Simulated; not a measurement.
# C7H7NS: results and run times by method

C7H7NS (SMILES c1cncc(C2CS2)c1) has 16 atoms, and is taken here as neutral and with spin multiplicity 1. A run at the r²SCAN-D4/def2-SVP level (165 basis functions) took 3.3 s, on 4 threads of an Arm Neoverse V1. Every run below took under ten seconds.

Neighbour distances: C–S 1.80 to 1.81 Å, C–N 1.32 Å, C–C 1.38 to 1.48 Å, C–H 1.08 to 1.09 Å. Single points, computed with an electronic-structure code. Hardware for each run: 4 threads of an Arm Neoverse V1.

| Method | Basis | Energy (hartree) | Wall time | Notes |
| --- | --- | --- | --- | --- |
| r²SCAN-D4 | def2-SVP (165 functions) | −723.29567 | 3.3 s | no search from other starts |
| HF | STO-3G (56 functions) | −712.76915 | 0.30 s |  |

No ratio is drawn from the two times, since the runs differ in settings.

The r²SCAN-D4/def2-SVP run was launched with `dft run input.yaml --threads 4 --pin off --max-ram 7830MiB --events-out events.jsonl --progress --plain --runs-dir runs`.

Each time is the wall time of a single run on a host shared with other jobs, which makes it rough. The times of the program are those of a development build of December 2026. Unless noted, its times include a search for a lower state from other starts. Results belong to these settings; their convergence is not shown here.
